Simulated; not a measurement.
# AlSi2HBrCl at 4 levels of theory: results, times and hardware

AlSi2HBrCl (SMILES [Cl][Al-]1([Br])[Si+]=[SiH]1) has 6 atoms, and is taken here as neutral and with spin multiplicity 3, which need not be its ground state. A run at the CCSD(T)/def2-SVP level (109 basis functions) took 26 s, on 2 threads of an Intel Xeon Platinum 8375C (Ice Lake). Every run below took under a minute.

Neighbour distances include: Al–Br 2.28 Å, Al–Cl 2.12 Å, Si–Si 2.26 Å, Al–Si 2.53 to 2.56 Å. Single points, computed with an electronic-structure code. Settings: unrestricted. Each one ran with 2 threads of an Intel Xeon Platinum 8375C (Ice Lake).

| Method | Basis | Energy (hartree) | Correlation energy (hartree) | Dipole (D) | Wall time | Notes |
| --- | --- | --- | --- | --- | --- | --- |
| PBE0 | def2-TZVPD (241 functions) | −3855.65707 | – | 3.39 | 32 s | also forces |
| MP2 | def2-TZVPP (230 functions) | −3853.09224 | −0.71545 | – | 25 s | 29 frozen orbitals |
| CCSD(T) | def2-SVP (109 functions) | −3852.24998 | −0.63291 | – | 26 s | 29 frozen orbitals |

No ratio to PBE0/def2-TZVPD is drawn for MP2/def2-TZVPP or CCSD(T)/def2-SVP, since the runs differ in settings.

Another geometry was used too. Neighbour distances include: Al–Br 2.32 Å, Al–Cl 2.06 Å, Si–Si 2.30 Å, Al–Si 2.47 to 2.48 Å. Single point, run with an electronic-structure code. Settings: def2-SVP (109 functions); unrestricted; no search from other starts. r²SCAN-D4 took 3.9 s on 2 threads of an Intel Xeon Platinum 8375C (Ice Lake). Result: energy −3855.59316 hartree.

The CCSD(T)/def2-SVP run was launched with `dft run input.yaml --threads 2 --pin off --max-ram 4350MiB --events-out events.jsonl --progress --plain --runs-dir runs`.

Each time is the wall time of a single run on a shared host, where other jobs can slow it. The program was a development build of December 2026, and later builds may differ in speed. Unless noted, its times include a search for a lower state from other starts. The results hold for the settings shown, and need not be converged.
